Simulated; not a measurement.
# Timings for CH5InO: PBE, CCSD(T) and more

CH5InO has 8 atoms, and is taken here with a charge of +1 and with spin multiplicity 2. A run at the CCSD(T)/def2-TZVPP level (182 basis functions) took 2.7 min, on 4 threads of an Arm Neoverse V2. Every run below took under five minutes.

Neighbour distances: In–O 1.99 Å, C–O 1.40 Å, In–H 1.70 to 1.71 Å, C–H 1.10 Å. Single points, computed with an electronic-structure code. Settings: unrestricted; core potential. Each one ran with 4 threads of an Arm Neoverse V2.

| Method | Basis | Energy (hartree) | Correlation energy (hartree) | Wall time | Notes |
| --- | --- | --- | --- | --- | --- |
| PBE-D4 | def2-TZVPP (182 functions) | −306.01482 | – | 7.5 s |  |
| r²SCAN-D4 | def2-TZVPP (182 functions) | −306.15792 | – | 21 s |  |
| B3LYP-D4 | def2-TZVPP (182 functions) | −306.22660 | – | 10 s |  |
| PBE0-D4 | def2-TZVPP (182 functions) | −306.01741 | – | 8.5 s |  |
| ωB97M-V | def2-TZVPP (182 functions) | −306.03717 | – | 39 s |  |
| B2PLYP | def2-TZVPP (182 functions) | −305.83857 | – | 13 s | 6 frozen orbitals |
| MP2 | def2-QZVPP (346 functions) | −305.44292 | −0.85859 | 1.7 min | 6 frozen orbitals |
| CCSD(T) | def2-TZVPP (182 functions) | −305.27702 | −0.69995 | 2.7 min | 6 frozen orbitals |

No ratio to PBE-D4/def2-TZVPP is drawn for the higher levels, because of different settings or searches for a lower state.

The CCSD(T)/def2-TZVPP run was launched with `dft run in.yaml --threads 4 --pin off --events-out ev --progress --plain --max-ram 10444MiB`.

Times are wall-clock times, each measured once on a host shared with other jobs, which makes it rough. The times of the program are those of a development build of December 2026. Unless noted, its times include a search for a lower state from other starts. The results hold for the settings shown, and need not be converged.
